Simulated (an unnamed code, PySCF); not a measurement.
How long does CCSD(T) take for C3H9BrOSi?

C3H9BrOSi (SMILES CCCO[SiH2]Br) has 15 atoms, and is taken here as neutral and with spin multiplicity 1. A run at the CCSD(T)/def2-SVP level (151 basis functions) finished in 47 s in the unnamed code, on 4 threads of an Arm Neoverse V1.

Neighbour distances include: Si–Br 2.25 Å, Si–O 1.66 Å, C–O 1.43 Å, C–C 1.52 to 1.53 Å. Single points, run with the unnamed code. Hardware for each run: 4 threads of an Arm Neoverse V1.

Method   Basis                       Energy (hartree)  Correlation energy (hartree)  Wall time  Notes
MP2      def2-TZVPP (340 functions)  −3056.39488       −1.15958                      12 s       18 frozen orbitals
CCSD(T)  def2-SVP (151 functions)    −3055.62256       −1.03127                      47 s       18 frozen orbitals

No cost ratio is given, since the runs differ in settings.

Another geometry was used too. Neighbour distances include: Si–Br 2.21 Å, Si–O 1.60 Å, C–O 1.40 Å, C–C 1.52 Å. TDDFT calculation with polarisability, run with PySCF 2.14.0 (with in-house routines). Settings: def2-SVPD (220 functions); density fitting; PBE0 (6 singlets and 2 triplets). Result: lowest singlet excitation 7.00 eV, HOMO–LUMO gap 8.36 eV.

Another geometry was used too. Neighbour distances include: Si–Br 2.19 Å, Si–O 1.60 Å, C–O 1.40 Å, C–C 1.52 Å. Single point, computed with the unnamed code. Settings: def2-SVP (151 functions); no search from other starts. r²SCAN-D4 took 2.6 s on 4 threads of an Arm Neoverse V1. Result: energy −3057.98560 hartree.

The CCSD(T)/def2-SVP run was launched with:
    dft run input.yaml --threads 4 --pin off --max-ram 7830MiB --events-out events.jsonl --progress --plain --runs-dir runs

Each time is the wall time of a single run on a shared host, where other jobs can slow it. The unnamed code was a development build of December 2026, and later builds may differ in speed. Unless noted, its times include a search for a lower state from other starts. Results belong to these settings; their convergence is not shown here.
